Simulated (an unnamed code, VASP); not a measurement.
# The cost of calculations on RbNa3O2

The system is a crystal of composition RbNa3O2. A relaxation of cell and atoms at the r²SCAN+rVV10 level (6 atoms, 6×6×8 k mesh) took 28 s in the unnamed code, on 2 threads of an Intel Xeon 6975P-C (Granite Rapids).

Starting cell: 6 atoms, space group P6/mmm, edges of 5.891, 5.891 and 3.327 Å, angles of 90°, 90° and 120°, 16.66 Å³ per atom. Relaxation of cell and atoms, computed with the unnamed code. Settings: plane waves to 500 eV with PAW; a 6×6×8 k mesh; no spin polarisation. r²SCAN+rVV10 took 28 s on 2 threads of an Intel Xeon 6975P-C (Granite Rapids). Result: relaxed volume 16.16 Å³/atom, gap 0.47 eV.

Another cell: 6 atoms, space group P6/mmm, edges of 5.894, 5.894 and 3.326 Å, angles of 90°, 90° and 120°, 16.68 Å³ per atom. Single point with forces, stress and fields on a grid, computed with VASP 6.6.1. Settings: plane waves to 600 eV with PAW (Na_pv, O, Rb_sv); a 6×6×6 k mesh; no spin polarisation; PBEsol. Result: no gap, pressure 0.1 GPa.

The r²SCAN+rVV10 run was launched with `dft run input.yaml --threads 2 --pin off --max-ram 2211MiB --backend cpu --events-out ev --progress --plain --runs-dir out`.

Times are wall-clock times, each measured once on a shared host, where other jobs can slow it. The times of the unnamed code are those of a development build of December 2026. Gaps are read on the k mesh, which can miss the band edges. The results hold for the settings shown, and need not be converged.
